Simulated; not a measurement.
Li2Al3 at 8 levels of theory: results, times and hardware

Li2Al3 has 5 atoms, and is taken here with a charge of −1 and with spin multiplicity 5, which need not be its ground state. A run at the RPA@PBE/def2-TZVPD level (163 basis functions) finished in 7.5 s, on 4 threads of an Arm Neoverse N1, building on an earlier run. Every run below took under a minute.

Neighbour distances: Al–Al 2.66 Å, Li–Al 2.67 to 2.88 Å. Single points, run with an electronic-structure code. Settings: def2-TZVPD (163 functions); unrestricted; no search from other starts; started from an earlier run. Each run used 4 threads of an Arm Neoverse N1.

Method        Energy (hartree)  Correlation energy (hartree)  Wall time  Notes
PBE-D4        −741.91049        –                             5.5 s
B97M-V        −742.21381        –                             21 s
r²SCAN-D4     −742.25888        –                             14 s
CAM-B3LYP-D4  −742.29381        –                             9.5 s
LC-ωPBE       −742.02677        –                             15 s
PBE0-D4       −741.97631        –                             7.0 s
MP2           −740.92424        −0.28826                      3.5 s      15 frozen orbitals
RPA@PBE       −741.18084        −0.58841                      7.5 s      15 frozen orbitals

No ratio to PBE-D4 is drawn for the higher levels, because of a start from an earlier run. The highest filled level lies above zero in at least one run, where the extra charge is then held only by the finite basis. ⟨S²⟩ of the unrestricted determinant reaches 6.43, against 6.00 for a pure spin state.

The RPA@PBE run was launched with:
    dft run in.yaml --threads 4 --pin off --events-out ev --progress --plain --max-ram 3916MiB

Each time is the wall time of a single run on a host shared with other jobs, which makes it rough. The times of the program are those of a development build of December 2026. Results belong to these settings; their convergence is not shown here.
